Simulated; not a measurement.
How long does r²SCAN take for BaS2?

The system is a crystal of composition BaS2. A relaxation of cell and atoms at the r²SCAN+rVV10 level (3 atoms, 6×6×6 k mesh) needed 37 s, on 2 threads of an AMD EPYC 7R13 (Zen 3).

Starting cell: 3 atoms, space group R3m, edges of 5.343 Å, angles of 56°, 32.58 Å³ per atom. Relaxation of cell and atoms, computed with an electronic-structure code. Further output: fields on a grid. Settings: plane waves to 500 eV with PAW; a 6×6×6 k mesh; no spin polarisation. r²SCAN+rVV10 took 37 s on 2 threads of an AMD EPYC 7R13 (Zen 3). Result: relaxed volume 33.40 Å³/atom, gap 2.41 eV.

Starting cell: 12 atoms, space group P1, edges of 5.403, 10.789 and 10.654 Å, angles of 56.4°, 55.4° and 55.1°, 32.88 Å³ per atom. Relaxation of cell and atoms, computed with an electronic-structure code. Further output: fields on a grid. Settings: plane waves to 420 eV with PAW; a 4×2×2 k mesh; no spin polarisation. PBEsol took 33 s on one NVIDIA H100 GPU and 2 threads of an AMD EPYC 7R13 (Zen 3). Result: relaxed volume 28.09 Å³/atom, gap 1.70 eV.

The r²SCAN+rVV10 run was launched with:
    dft run input.yaml --threads 2 --pin off --max-ram 20275MiB --backend cpu --events-out ev --progress --plain --runs-dir out

Times are wall-clock times, each measured once on a shared host, where other jobs can slow it. Other jobs may have used the GPU too. The times of the program are those of a development build of December 2026. Gaps are read on the k mesh, which can miss the band edges. The results hold for the settings shown, and need not be converged.
